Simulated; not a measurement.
What r²SCAN and HSE06 cost for CaS

The system is a periodic cell of composition CaS. A run at the HSE06 level (64 atoms, 1×1×1 k mesh) took 28 s, on one NVIDIA H100 GPU and 4 threads of an AMD EPYC 7R13 (Zen 3).

Cell: 64 atoms, space group Fm-3m, edges of 11.266 Å, angles of 90°, 22.34 Å³ per atom. Single points with forces, populations, fields on a grid and analysis of states, computed with an electronic-structure code. Settings: a 1×1×1 k mesh; no spin polarisation. Each run used one NVIDIA H100 GPU and 4 threads of an AMD EPYC 7R13 (Zen 3).

Method  Basis        Gap (eV)  Wall time
r²SCAN  PAW, 500 eV  2.68      6.3 s
HSE06   PAW, 420 eV  3.31      28 s

No cost ratio is given, since the runs differ in settings.

The HSE06 run was launched with:
    dft run in.yaml --threads 4 --pin off --max-ram 42750MiB --runs-dir r --events-out ev --progress --plain --backend cuda --devices 0, --max-vram 37GiB

Times are wall-clock times, each measured once on a host shared with other jobs, which makes it rough. Other jobs may have used the GPU too. The program was a development build of December 2026, and later builds may differ in speed. Gaps are read on the k mesh, which can miss the band edges. Results belong to these settings; their convergence is not shown here.
